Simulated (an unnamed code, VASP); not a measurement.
# Au2AgCl3 at 2 levels of theory: results, times and hardware

The system is a crystal of composition Au2AgCl3. A relaxation of cell and atoms at the r²SCAN+rVV10 level (6 atoms, 6×6×4 k mesh) needed 43 min in VASP, with 1 MPI rank on an Intel Xeon.

Starting cell: 6 atoms, space group P-3m1, edges of 4.030, 4.030 and 8.531 Å, angles of 90°, 90° and 120°, 20.00 Å³ per atom. Relaxation of cell and atoms, computed with VASP 6.6.1. Settings: plane waves to 550 eV with PAW (Ag, Au, Cl); a 6×6×4 k mesh; no spin polarisation. r²SCAN+rVV10 took 43 min with 1 MPI rank on an Intel Xeon. Result: relaxed volume 20.65 Å³/atom, no gap.

The time of r²SCAN+rVV10 includes a first relaxation with PBE, which took 9.0 min.

Starting cell: 12 atoms, space group P1, edges of 8.033, 4.001 and 8.471 Å, angles of 87.6°, 90.8° and 119.5°, 19.72 Å³ per atom. Relaxation of cell and atoms, computed with the unnamed code. Settings: plane waves to 420 eV with PAW; a 6×6×2 k mesh; no spin polarisation; PBEsol. Result: relaxed volume 24.76 Å³/atom, gap 1.83 eV.

Each step of the r²SCAN+rVV10 run was launched with `mpirun -np 1 vasp_std > vasp.out`.

Each time is the wall time of a single run on a host shared with other jobs, which makes it rough. The unnamed code was a development build of December 2026. Gaps are read on the k mesh, which can miss the band edges. Results belong to these settings; their convergence is not shown here.
